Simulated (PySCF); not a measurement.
# The cost of calculations on C8H9FO2

C8H9FO2 (SMILES CC#CCCOC(=O)C=CF) has 20 atoms, and is taken here as neutral and with spin multiplicity 1. An NMR calculation at the PBE0/6-31G* level (172 basis functions) took 31 s in PySCF, on 1 thread of an Arm Neoverse V2. Every run below took under a minute.

Neighbour distances: C–F 1.33 Å, C–O 1.21 to 1.43 Å, C–C 1.20 to 1.53 Å, C–H 1.08 to 1.09 Å. NMR calculations, run with PySCF 2.14.0 (with in-house routines). Settings: density fitting. Hardware for each run: 1 thread of an Arm Neoverse V2.
- KT3 (cc-pVDZ, 199 functions): 44 s; mean C shielding 116.7 ppm, mean H shielding 28.20 ppm, HOMO–LUMO gap 4.04 eV
- PBE0 (6-31G*, 172 functions; also field gradients and fields on a grid): 31 s; mean C shielding 114.9 ppm, mean H shielding 28.80 ppm, HOMO–LUMO gap 6.14 eV

No ratio is drawn from the two times, since the runs differ in settings.

Times are wall-clock times, each measured once on a host shared with other jobs, which makes it rough. Results belong to these settings; their convergence is not shown here.
